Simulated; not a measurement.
# CHF3Si: results and run times by method

CHF3Si has 6 atoms, and is taken here as neutral and with spin multiplicity 1. A run at the CCSD(T)/def2-SVP level (79 basis functions) finished in 8.1 s, on 1 thread of an Arm Neoverse V2. Every run below took under a minute.

Neighbour distances: Si–F 1.60 to 1.61 Å, Si–C 1.87 Å, C–H 1.11 Å. Single points, run with an electronic-structure code. Settings: def2-SVP (79 functions). Each one ran with 1 thread of an Arm Neoverse V2.

| Method | Energy (hartree) | Correlation energy (hartree) | Wall time | Notes |
| --- | --- | --- | --- | --- |
| BLYP | −627.34764 | – | 1.7 s |  |
| PBE | −626.89945 | – | 1.9 s |  |
| r²SCAN | −627.21173 | – | 3.9 s |  |
| HF | −625.38017 | – | 0.70 s |  |
| B3LYP | −627.40568 | – | 2.4 s |  |
| CAM-B3LYP | −627.30690 | – | 2.7 s |  |
| ωB97M-V | −627.28857 | – | 13 s |  |
| B2PLYP | −627.00733 | – | 3.9 s | 9 frozen orbitals |
| MP2 | −626.11857 | −0.73840 | 1.1 s | 9 frozen orbitals |
| RPA@PBE | −626.45807 | −1.13363 | 4.5 s | 9 frozen orbitals |
| CCSD(T) | −626.16142 | −0.78125 | 8.1 s | 9 frozen orbitals |

On like hardware and at like settings, B2PLYP took about 2.1 times as long as PBE, MP2 about 0.58 times and RPA@PBE about 2.4 times. A ratio under one can come from fewer iterations or a quieter host. No ratio to PBE is drawn for CCSD(T), since the runs differ in settings. MP2 gives 95 % of the correlation energy of CCSD(T).

The CCSD(T) run was launched with `dft run molecule.yaml --threads 1 --pin off --max-ram 3480MiB --events-out events.jsonl --progress --plain --runs-dir runs`.

Each time is the wall time of a single run on a host shared with other jobs, which makes it rough. The program was a development build of December 2026, and later builds may differ in speed. Unless noted, its times include a search for a lower state from other starts. The results hold for the settings shown, and need not be converged.
